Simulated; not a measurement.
# CH5BeNS: results and run times by method

CH5BeNS (SMILES [BeH-]1[NH2+]C[S]1) has 9 atoms, and is taken here as neutral and with spin multiplicity 1. A run at the r²SCAN-D4/def2-SVP level (80 basis functions) finished in 1.4 s, on 2 threads of an AMD EPYC 7R43 (Zen 3). Every run below took under ten seconds.

Neighbour distances include: C–S 1.81 Å, Be–S 1.96 Å, C–N 1.47 Å, Be–N 1.77 Å. Single points, run with an electronic-structure code. Each run used 2 threads of an AMD EPYC 7R43 (Zen 3).

| Method | Basis | Energy (hartree) | Wall time | Notes |
| --- | --- | --- | --- | --- |
| r²SCAN-D4 | def2-SVP (80 functions) | −508.53072 | 1.4 s | no search from other starts |
| HF | STO-3G (29 functions) | −501.74502 | 0.18 s |  |

No cost ratio is given, since the runs differ in settings.

The r²SCAN-D4/def2-SVP run was launched with `dft run input.yaml --threads 2 --pin off --max-ram 4350MiB --events-out events.jsonl --progress --plain --runs-dir runs`.

Times are wall-clock times, each measured once on a shared host, where other jobs can slow it. The times of the program are those of a development build of December 2026. Unless noted, its times include a search for a lower state from other starts. Results belong to these settings; their convergence is not shown here.
